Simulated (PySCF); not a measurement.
# The cost of calculations on Al2H3Cl3

Al2H3Cl3 (SMILES [Cl][AlH-]1[Cl+][AlH2-][Cl+]1) has 8 atoms, and is taken here as neutral and with spin multiplicity 1. An NMR calculation at the B3LYP/pcSseg-2 level (257 basis functions) needed 30 s in PySCF, on 1 thread of an Arm Neoverse V1.

Neighbour distances: Al–Cl 2.10 to 2.33 Å, Al–H 1.57 to 1.58 Å. NMR calculations, computed with PySCF 2.14.0 (with in-house routines). Settings: pcSseg-2 (257 functions); density fitting. Each run used 1 thread of an Arm Neoverse V1.
- B97-D: 35 s; mean H shielding 26.79 ppm, HOMO–LUMO gap 5.98 eV
- PBE: 34 s; mean H shielding 26.29 ppm, HOMO–LUMO gap 5.78 eV
- B3LYP: 30 s; mean H shielding 26.74 ppm, HOMO–LUMO gap 7.47 eV
- LC-ωPBE: 45 s; mean H shielding 26.78 ppm, HOMO–LUMO gap 12.63 eV
- PBE0: 30 s; mean H shielding 26.52 ppm, HOMO–LUMO gap 7.85 eV

At the same numerical settings on the same kind of machine, PBE0 took about 0.86 times as long as B97-D. A ratio under one can come from fewer iterations or a quieter host.

Times are wall-clock times, each measured once on a host shared with other jobs, which makes it rough. The results hold for the settings shown, and need not be converged.
